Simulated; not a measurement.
Sr6S5: results and run times by method

Sr6S5 has 11 atoms, and is taken here with a charge of +1 and with spin multiplicity 2. A run at the PBE0-D4/def2-TZVP level (383 basis functions) needed 2.4 min, on 4 threads of an Intel Xeon at 2.5 GHz. Every run below took under five minutes.

Neighbour distances: Sr–Sr 3.63 to 4.14 Å, Sr–S 2.77 to 3.14 Å. Single points, computed with an electronic-structure code. Settings: def2-TZVP (383 functions); unrestricted; no search from other starts; core potential. Each one ran with 4 threads of an Intel Xeon at 2.5 GHz.

Method     Energy (hartree)  Wall time  Notes
PBE-D4     −2175.04277       52 s       started from an earlier run
r²SCAN-D4  −2175.85342       2.4 min    started from an earlier run
PBE0-D4    −2175.16871       2.4 min

No ratio to PBE-D4 is drawn for r²SCAN-D4 or PBE0-D4, because of different settings or a start from an earlier run.

The PBE0-D4 run was launched with:
    dft run in.yaml --threads 4 --pin off --events-out ev --progress --plain --max-ram 6963MiB

Times are wall-clock times, each measured once on a shared host, where other jobs can slow it. The program was a development build of December 2026, and later builds may differ in speed. The results hold for the settings shown, and need not be converged.
